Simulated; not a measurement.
# The cost of calculations on B5H3

B5H3 has 8 atoms, and is taken here as neutral and with spin multiplicity 1. A run at the CCSD(T)/def2-TZVPP level (197 basis functions) took 21 s, on 4 threads of an Intel Xeon at 2.7 GHz, building on an earlier run. Every run below took under a minute.

Neighbour distances: B–B 1.55 to 1.82 Å, B–H 1.20 to 1.21 Å. Single points, run with an electronic-structure code. Settings: no search from other starts; started from an earlier run. Each one ran with 4 threads of an Intel Xeon at 2.7 GHz.

| Method | Basis | Energy (hartree) | Correlation energy (hartree) | HOMO–LUMO gap (eV) | Dipole (D) | Wall time | Notes |
| --- | --- | --- | --- | --- | --- | --- | --- |
| PBE-D4 | def2-TZVP (173 functions) | −125.76364 | – | 2.12 | 0.89 | 1.4 s | also forces |
| revPBE-D4 | def2-TZVP (173 functions) | −125.95677 | – | 2.16 | – | 1.1 s |  |
| B97M-V | def2-TZVP (173 functions) | −126.03888 | – | 2.64 | – | 2.9 s |  |
| r²SCAN-D4 | def2-TZVP (173 functions) | −125.88251 | – | 2.53 | – | 1.7 s |  |
| HF | def2-TZVP (173 functions) | −125.05161 | – | 9.64 | – | 0.81 s |  |
| B3LYP-D4 | def2-TZVP (173 functions) | −125.99068 | – | 3.70 | – | 1.3 s |  |
| PBE0-D4 | def2-TZVP (173 functions) | −125.78762 | – | 4.02 | – | 1.4 s |  |
| ωB97X-V | def2-TZVP (173 functions) | −125.92713 | – | 8.30 | – | 3.1 s |  |
| PBE-QIDH | def2-TZVP (173 functions) | −125.74834 | – | – | – | 2.3 s | 5 frozen orbitals |
| MP2 | def2-TZVP (173 functions) | −125.53822 | −0.48661 | – | – | 1.6 s | 5 frozen orbitals |
| RPA@PBE | def2-TZVP (173 functions) | −125.86215 | −0.84641 | – | – | 2.7 s | 5 frozen orbitals |
| CCSD(T) | def2-TZVPP (197 functions) | −125.60682 | −0.55478 | – | – | 21 s | 5 frozen orbitals |

No ratio to PBE-D4/def2-TZVP is drawn for the higher levels, since the runs differ in settings.

The CCSD(T)/def2-TZVPP run was launched with `dft run in.yaml --threads 4 --pin off --events-out ev --progress --plain --max-ram 3916MiB`.

Times are wall-clock times, each measured once on a host shared with other jobs, which makes it rough. The times of the program are those of a development build of December 2026. The results hold for the settings shown, and need not be converged.
